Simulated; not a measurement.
# What PBEsol and r²SCAN cost for ScBr3

The system is a periodic cell of composition ScBr3. A relaxation of cell and atoms at the r²SCAN+rVV10 level (8 atoms, 4×4×4 k mesh) took 1.9 min, on 4 threads of an Arm Neoverse V2. Every run below took under five minutes.

Starting cell: 8 atoms, edges of 6.647, 7.499 and 6.650 Å, angles of 64°, 60.1° and 64.2°, 31.02 Å³ per atom. Relaxation of cell and atoms, computed with an electronic-structure code. Settings: plane waves to 500 eV with PAW; a 4×4×4 k mesh; no spin polarisation. r²SCAN+rVV10 took 1.9 min on 4 threads of an Arm Neoverse V2. Result: relaxed volume 29.92 Å³/atom, gap 3.27 eV.

Starting cell: 8 atoms, space group P1, edges of 6.525, 7.376 and 6.498 Å, angles of 65.3°, 61.3° and 65.8°, 30.06 Å³ per atom. Relaxation of cell and atoms, run with an electronic-structure code. Settings: plane waves to 420 eV with PAW; a 4×4×4 k mesh; no spin polarisation. PBEsol took 35 s on 4 threads of an Arm Neoverse V2. Result: relaxed volume 31.02 Å³/atom, gap 3.01 eV.

The r²SCAN+rVV10 run was launched with `dft run input.yaml --threads 4 --pin off --max-ram 4608MiB --backend cpu --events-out ev --progress --plain --runs-dir out`.

Each time is the wall time of a single run on a host shared with other jobs, which makes it rough. The program was a development build of December 2026, and later builds may differ in speed. Gaps are read on the k mesh, which can miss the band edges. The results hold for the settings shown, and need not be converged.
